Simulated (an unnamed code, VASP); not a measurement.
# HfTlF5 at 2 levels of theory: results, times and hardware

The system is a crystal of composition HfTlF5. A relaxation of cell and atoms at the r²SCAN+rVV10 level (7 atoms, 6×6×6 k mesh) took 71 s in the unnamed code, on 4 threads of an Arm Neoverse V1.

Starting cell: 7 atoms, space group Immm, edges of 6.431 Å, angles of 142.4°, 105.2° and 86.9°, 21.60 Å³ per atom. Relaxation of cell and atoms, computed with the unnamed code. Further output: fields on a grid. Settings: plane waves to 500 eV with PAW; a 6×6×6 k mesh; no spin polarisation. r²SCAN+rVV10 took 71 s on 4 threads of an Arm Neoverse V1. Result: relaxed volume 21.28 Å³/atom, gap 5.26 eV.

Another cell: 7 atoms, edges of 6.399, 6.465 and 6.437 Å, angles of 142.5°, 104.9° and 87°, 21.61 Å³ per atom. Single point with forces and stress, computed with VASP 6.6.1. Settings: plane waves to 600 eV with PAW (F, Hf_pv, Tl_d); a 6×6×6 k mesh; no spin polarisation; PBEsol with 1 MPI rank on an Intel Xeon. Result: gap 5.03 eV, pressure −1.1 GPa, largest force 0.195 eV/Å.

The r²SCAN+rVV10 run was launched with `dft run input.yaml --threads 4 --pin off --max-ram 4608MiB --backend cpu --events-out ev --progress --plain --runs-dir out`.

Each time is the wall time of a single run on a host shared with other jobs, which makes it rough. The unnamed code was a development build of December 2026, and later builds may differ in speed. Gaps are read on the k mesh, which can miss the band edges. Results belong to these settings; their convergence is not shown here.
